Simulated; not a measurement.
# The cost of calculations on B7N7

B7N7 has 14 atoms, and is taken here with a charge of +1 and with spin multiplicity 2. A run at the B2PLYP/def2-TZVP level (434 basis functions) finished in 10 s, on one NVIDIA H100 GPU and 2 threads of an AMD EPYC 7R13 (Zen 3), building on an earlier run. Every run below took under a minute.

Neighbour distances: B–N 1.29 to 1.55 Å, B–B 1.77 to 2.09 Å. Single points, run with an electronic-structure code. Settings: def2-TZVP (434 functions); unrestricted; no search from other starts; density fitting. Hardware for each run: one NVIDIA H100 GPU and 2 threads of an AMD EPYC 7R13 (Zen 3).
- PBE-D4 (started from an earlier run): 9.5 s; energy −556.47701 hartree
- PBE0-D4: 11 s; energy −556.48496 hartree
- B2PLYP (14 frozen orbitals; started from an earlier run): 10 s; energy −556.68124 hartree

No ratio to PBE-D4 is drawn for PBE0-D4 or B2PLYP, because of different settings or a start from an earlier run. ⟨S²⟩ of the unrestricted determinant reaches 1.71, against 0.75 for a pure spin state.

The B2PLYP run was launched with `dft run in.yaml --threads 2 --pin off --events-out ev --progress --plain --max-ram 22528MiB --backend cuda --devices 0, --max-vram 18GiB`.

Each time is the wall time of a single run on a host shared with other jobs, which makes it rough. Other jobs may have used the GPU too. The program was a development build of December 2026, and later builds may differ in speed. Results belong to these settings; their convergence is not shown here.
